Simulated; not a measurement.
# How long does r²SCAN take for WAlO4?

The system is a crystal of composition WAlO4. A relaxation of cell and atoms at the r²SCAN level (6 atoms, 8×8×12 k mesh) took 3.0 min, on 1 thread of an Arm Neoverse V1. Every run below took under five minutes.

Starting cell: 6 atoms, space group Cmmm, edges of 4.593, 4.593 and 2.822 Å, angles of 90°, 90° and 92.6°, 9.91 Å³ per atom. Relaxations of cell and atoms, run with an electronic-structure code. Further output: fields on a grid. Settings: an 8×8×12 k mesh; no spin polarisation.
- PBE (plane waves to 420 eV with PAW): 61 s on 2 threads of an Arm Neoverse V2; relaxed volume 10.17 Å³/atom, no gap
- PBEsol (plane waves to 420 eV with PAW): 43 s on 2 threads of an Arm Neoverse V1; relaxed volume 9.91 Å³/atom, no gap
- r²SCAN (plane waves to 500 eV with PAW): 3.0 min on 1 thread of an Arm Neoverse V1; relaxed volume 9.90 Å³/atom, no gap

No ratio to PBE is drawn for r²SCAN, since the runs differ in hardware and settings.

The r²SCAN run was launched with `dft run input.yaml --threads 1 --pin off --max-ram 2560MiB --backend cpu --events-out ev --progress --plain --runs-dir out`.

Times are wall-clock times, each measured once on a shared host, where other jobs can slow it. The times of the program are those of a development build of December 2026. The results hold for the settings shown, and need not be converged.
